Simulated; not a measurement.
# What PBE and r²SCAN cost for V2O3

The system is a crystal of composition V2O3. A relaxation of cell and atoms at the r²SCAN level (10 atoms, 6×6×6 k mesh) finished in 5.1 min, on 1 thread of an Arm Neoverse V2. Every run below took under ten minutes.

Starting cell: 10 atoms, space group R-3c, edges of 5.467 Å, angles of 53.7°, 9.86 Å³ per atom. Relaxations of cell and atoms, computed with an electronic-structure code. Further output: populations. Settings: a 6×6×6 k mesh; spin-polarised.
- PBE (plane waves to 420 eV with PAW): 2.0 min on 1 thread of an Intel Xeon Platinum 8488C (Sapphire Rapids); relaxed volume 10.13 Å³/atom, no gap, net moment 7.96 μB
- PBEsol (plane waves to 420 eV with PAW): 24 s on 4 threads of an AMD EPYC 9R45 (Zen 5); relaxed volume 9.37 Å³/atom, no gap, net moment 4.39 μB
- r²SCAN (plane waves to 500 eV with PAW): 5.1 min on 1 thread of an Arm Neoverse V2; relaxed volume 10.00 Å³/atom, no gap, net moment 8.00 μB

No ratio to PBE is drawn for r²SCAN, since the runs differ in hardware and settings.

The r²SCAN run was launched with `dft run input.yaml --threads 1 --pin off --max-ram 3072MiB --backend cpu --events-out ev --progress --plain --runs-dir out`.

Each time is the wall time of a single run on a shared host, where other jobs can slow it. The times of the program are those of a development build of December 2026. With spin, its times can include a search for a lower state. Some runs may not have reached the lowest state. Results belong to these settings; their convergence is not shown here.
